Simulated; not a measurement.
# How long does r²SCAN take for C3H5FN2Si?

C3H5FN2Si (SMILES Fc1cn[nH]c1[SiH3]) has 12 atoms, and is taken here as neutral and with spin multiplicity 1. A run at the r²SCAN-D4/def2-SVP level (127 basis functions) finished in 5.7 s, on 2 threads of an AMD EPYC (Zen 3). Every run below took under ten seconds.

Neighbour distances include: Si–C 1.87 Å, C–F 1.34 Å, N–N 1.32 Å, C–N 1.32 to 1.36 Å. Single points, run with an electronic-structure code. Each one ran with 2 threads of an AMD EPYC (Zen 3).

| Method | Basis | Energy (hartree) | HOMO–LUMO gap (eV) | Wall time | Notes |
| --- | --- | --- | --- | --- | --- |
| r²SCAN-D4 | def2-SVP (127 functions) | −615.59994 | 5.28 | 5.7 s | no search from other starts |
| HF | STO-3G (44 functions) | −606.21616 | – | 0.76 s |  |

No ratio is drawn from the two times, since the runs differ in settings.

The r²SCAN-D4/def2-SVP run was launched with `dft run input.yaml --threads 2 --pin off --max-ram 5220MiB --events-out events.jsonl --progress --plain --runs-dir runs`.

Each time is the wall time of a single run on a shared host, where other jobs can slow it. The times of the program are those of a development build of December 2026. Unless noted, its times include a search for a lower state from other starts. The results hold for the settings shown, and need not be converged.
